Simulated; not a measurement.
Timings for W3O6: PBE, RPA@PBE and more

W3O6 has 9 atoms, and is taken here with a charge of +1 and with spin multiplicity 2. A run at the RPA@PBE/def2-TZVP level (306 basis functions) finished in 41 s, on 4 threads of an Arm Neoverse V2, building on an earlier run.

Neighbour distances: W–W 2.61 to 3.26 Å, W–O 1.70 to 1.98 Å. Single points, run with an electronic-structure code. Settings: def2-TZVP (306 functions); unrestricted; no search from other starts; core potential; started from an earlier run. Each run used 4 threads of an Arm Neoverse V2.

Method     Energy (hartree)  Correlation energy (hartree)  Wall time  Notes
PBE-D4     −652.62218        –                             11 s
r²SCAN-D4  −652.81913        –                             27 s
PBE0-D4    −652.37285        –                             32 s
B2PLYP     −652.21903        –                             44 s       6 frozen orbitals
MP2        −651.15305        −2.63574                      36 s       6 frozen orbitals
RPA@PBE    −651.98096        −3.70322                      41 s       6 frozen orbitals

No ratio to PBE-D4 is drawn for the higher levels, because of a start from an earlier run. ⟨S²⟩ of the unrestricted determinant reaches 1.96, against 0.75 for a pure spin state.

The RPA@PBE run was launched with:
    dft run in.yaml --threads 4 --pin off --events-out ev --progress --plain --max-ram 6963MiB

Times are wall-clock times, each measured once on a shared host, where other jobs can slow it. The times of the program are those of a development build of December 2026. The results hold for the settings shown, and need not be converged.
